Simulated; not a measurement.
# AlBSnH5O at 2 levels of theory: results, times and hardware

AlBSnH5O (SMILES [BH3]->[AlH][O][SnH]) has 9 atoms, and is taken here as neutral and with spin multiplicity 2. A run at the r²SCAN-D4/def2-SVP level (97 basis functions) needed 4.8 s, on 2 threads of an Arm Neoverse V2. Every run below took under ten seconds.

Neighbour distances include: Sn–O 2.04 Å, Al–O 1.68 Å, Al–B 2.10 Å, Sn–H 1.90 Å. Single points, run with an electronic-structure code. Settings: unrestricted. Each run used 2 threads of an Arm Neoverse V2.

| Method | Basis | Energy (hartree) | Wall time | Notes |
| --- | --- | --- | --- | --- |
| r²SCAN-D4 | def2-SVP (97 functions) | −559.62667 | 4.8 s | no search from other starts; core potential |
| HF | STO-3G (51 functions) | −6303.35655 | 4.5 s |  |

No cost ratio is given, since the runs differ in settings.

The r²SCAN-D4/def2-SVP run was launched with `dft run input.yaml --threads 2 --pin off --max-ram 4350MiB --events-out events.jsonl --progress --plain --runs-dir runs`.

Times are wall-clock times, each measured once on a shared host, where other jobs can slow it. The program was a development build of December 2026, and later builds may differ in speed. Unless noted, its times include a search for a lower state from other starts. Results belong to these settings; their convergence is not shown here.
